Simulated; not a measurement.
# Si2H5OF5: results and run times by method

Si2H5OF5 has 13 atoms, and is taken here as neutral and with spin multiplicity 1. A run at the CCSD(T)/def2-TZVPP level (340 basis functions) needed 9.5 s, on one NVIDIA H100 GPU and 4 threads of an AMD EPYC 7R13 (Zen 3). Every run below took under ten seconds.

Neighbour distances include: Si–F 1.58 to 1.90 Å, Si–O 1.71 Å, Si–H 1.47 to 1.48 Å, F–H 1.10 Å. No bond of normal length joins Si2H5OF4 and F, which come within 1.13 Å. The geometry comes from a search for a transition state. Single points, run with an electronic-structure code.

| Method | Basis | Energy (hartree) | Correlation energy (hartree) | HOMO–LUMO gap (eV) | Wall time | Hardware | Notes |
| --- | --- | --- | --- | --- | --- | --- | --- |
| BLYP-D4 | def2-TZVPP (340 functions) | −1156.97878 | – | – | 1.9 s | 1 × NVIDIA H100 + 4 threads, AMD EPYC 7R13 (Zen 3) |  |
| PBE-D4 | def2-TZVPP (340 functions) | −1156.16810 | – | – | 2.3 s | 1 × NVIDIA H100 + 4 threads, AMD EPYC 7R13 (Zen 3) |  |
| B97M-V | def2-TZVPP (340 functions) | −1156.66244 | – | – | 2.8 s | 1 × NVIDIA H100 + 4 threads, AMD EPYC 7R13 (Zen 3) |  |
| r²SCAN-D4 | def2-TZVPP (340 functions) | −1156.73978 | – | – | 2.3 s | 1 × NVIDIA H100 + 4 threads, AMD EPYC 7R13 (Zen 3) |  |
| HF | STO-3G (53 functions) | −1138.22959 | – | – | 0.46 s | 4 threads, AMD EPYC 7R13 (Zen 3) |  |
| B3LYP-D4 | def2-TZVPP (340 functions) | −1157.08107 | – | – | 2.1 s | 1 × NVIDIA H100 + 4 threads, AMD EPYC 7R13 (Zen 3) |  |
| PBE0-D4 | def2-TZVPP (340 functions) | −1156.22433 | – | 9.58 | 2.3 s | 1 × NVIDIA H100 + 4 threads, AMD EPYC 7R13 (Zen 3) |  |
| ωB97M-V | def2-TZVPP (340 functions) | −1156.83854 | – | – | 3.1 s | 1 × NVIDIA H100 + 4 threads, AMD EPYC 7R13 (Zen 3) |  |
| PBE-QIDH | def2-TZVPP (340 functions) | −1155.99469 | – | – | 3.2 s | 1 × NVIDIA H100 + 4 threads, AMD EPYC 7R13 (Zen 3) | 16 frozen orbitals |
| MP2 | def2-QZVPP (632 functions) | −1155.40735 | −1.94929 | – | 3.8 s | 1 × NVIDIA H100 + 4 threads, AMD EPYC 7R13 (Zen 3) | 16 frozen orbitals |
| RPA@PBE | def2-TZVPP (340 functions) | −1156.01835 | −2.72217 | – | 3.8 s | 1 × NVIDIA H100 + 4 threads, AMD EPYC 7R13 (Zen 3) | 16 frozen orbitals |
| CCSD(T) | def2-TZVPP (340 functions) | −1155.27239 | −1.86073 | – | 9.5 s | 1 × NVIDIA H100 + 4 threads, AMD EPYC 7R13 (Zen 3) | 16 frozen orbitals |

No ratio to PBE-D4/def2-TZVPP is drawn for the higher levels, because of different settings or a GPU on a shared host.

The CCSD(T)/def2-TZVPP run was launched with `dft run in.yaml --threads 4 --pin off --events-out ev --progress --plain --max-ram 46080MiB --backend cuda --devices 0, --max-vram 37GiB`.

Times are wall-clock times, each measured once on a shared host, where other jobs can slow it. Other jobs may have used the GPU too. The program was a development build of December 2026, and later builds may differ in speed. Unless noted, its times include a search for a lower state from other starts. The results hold for the settings shown, and need not be converged.
